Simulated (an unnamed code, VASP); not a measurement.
# What PBE and r²SCAN cost for Na3SCl

The system is a crystal of composition Na3SCl. A run at the r²SCAN level (5 atoms, 6×6×6 k mesh) finished in 5.5 s in the unnamed code, on 2 threads of an Arm Neoverse V2.

Cell: 5 atoms, space group Pm-3m, edges of 5.187 Å, angles of 90°, 27.92 Å³ per atom. Single points with forces, stress and bands on a path, computed with the unnamed code. Settings: a 6×6×6 k mesh; no spin polarisation. Hardware for each run: 2 threads of an Arm Neoverse V2.
- PBE (plane waves to 420 eV with PAW): 2.0 s; gap 2.75 eV, pressure 0.5 GPa
- r²SCAN (plane waves to 500 eV with PAW): 5.5 s; gap 3.26 eV, pressure 0.0 GPa

No ratio is drawn from the two times, since the runs differ in settings.

Starting cell: 5 atoms, space group Pm-3m, edges of 5.173 Å, angles of 90°, 27.69 Å³ per atom. Relaxation of cell and atoms, run with VASP 6.6.1. Settings: plane waves to 600 eV with PAW (Cl, Na_pv, S); a 4×4×4 k mesh; no spin polarisation; r²SCAN+rVV10 with 1 MPI rank on an Intel Xeon 6975P-C (Granite Rapids). Result: relaxed volume 27.47 Å³/atom, gap 3.18 eV.

The r²SCAN run was launched with `dft run input.yaml --threads 2 --pin off --max-ram 3686MiB --backend cpu --events-out ev --progress --plain --runs-dir out`.

Times are wall-clock times, each measured once on a shared host, where other jobs can slow it. The times of the unnamed code are those of a development build of December 2026. Gaps are read on the k mesh, which can miss the band edges. Results belong to these settings; their convergence is not shown here.
